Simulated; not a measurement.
# How long does CCSD(T) take for WNF3?

WNF3 has 5 atoms, and is taken here as neutral and with spin multiplicity 1. A run at the CCSD(T)/def2-TZVPP level (180 basis functions) needed 23 s, on 4 threads of an Arm Neoverse V2, building on an earlier run. Every run below took under a minute.

Neighbour distances: W–F 1.86 Å, W–N 1.65 Å. Single points, run with an electronic-structure code. Settings: no search from other starts; core potential; started from an earlier run. Each run used 4 threads of an Arm Neoverse V2.

| Method | Basis | Energy (hartree) | Correlation energy (hartree) | HOMO–LUMO gap (eV) | Dipole (D) | Wall time | Notes |
| --- | --- | --- | --- | --- | --- | --- | --- |
| LDA | def2-TZVP (164 functions) | −419.28313 | – | 4.31 | – | 0.55 s |  |
| PBE-D4 | def2-TZVP (164 functions) | −421.42684 | – | 4.45 | – | 0.95 s |  |
| B97M-V | def2-TZVP (164 functions) | −421.58967 | – | 5.02 | – | 3.5 s |  |
| r²SCAN-D4 | def2-TZVP (164 functions) | −421.60293 | – | 4.93 | 2.32 | 2.3 s | also forces |
| PBE0-D4 | def2-TZVP (164 functions) | −421.34289 | – | 6.95 | – | 1.2 s |  |
| r²SCAN0-D4 | def2-TZVP (164 functions) | −421.46897 | – | 7.28 | – | 2.3 s |  |
| ωB97M-V | def2-TZVP (164 functions) | −421.52101 | – | 11.58 | – | 4.0 s |  |
| PBE-QIDH | def2-TZVP (164 functions) | −421.17593 | – | – | – | 2.4 s | 4 frozen orbitals |
| MP2 | def2-TZVP (164 functions) | −420.83404 | −1.39880 | – | – | 1.3 s | 4 frozen orbitals |
| RPA@PBE | def2-TZVP (164 functions) | −421.30021 | −1.95850 | – | – | 2.4 s | 4 frozen orbitals |
| CCSD(T) | def2-TZVPP (180 functions) | −420.90843 | −1.46149 | – | – | 23 s | 4 frozen orbitals |

No ratio to PBE-D4/def2-TZVP is drawn for the higher levels, because of different settings or a start from an earlier run.

The CCSD(T)/def2-TZVPP run was launched with `dft run in.yaml --threads 4 --pin off --events-out ev --progress --plain --max-ram 3916MiB`.

Times are wall-clock times, each measured once on a shared host, where other jobs can slow it. The program was a development build of December 2026, and later builds may differ in speed. The results hold for the settings shown, and need not be converged.
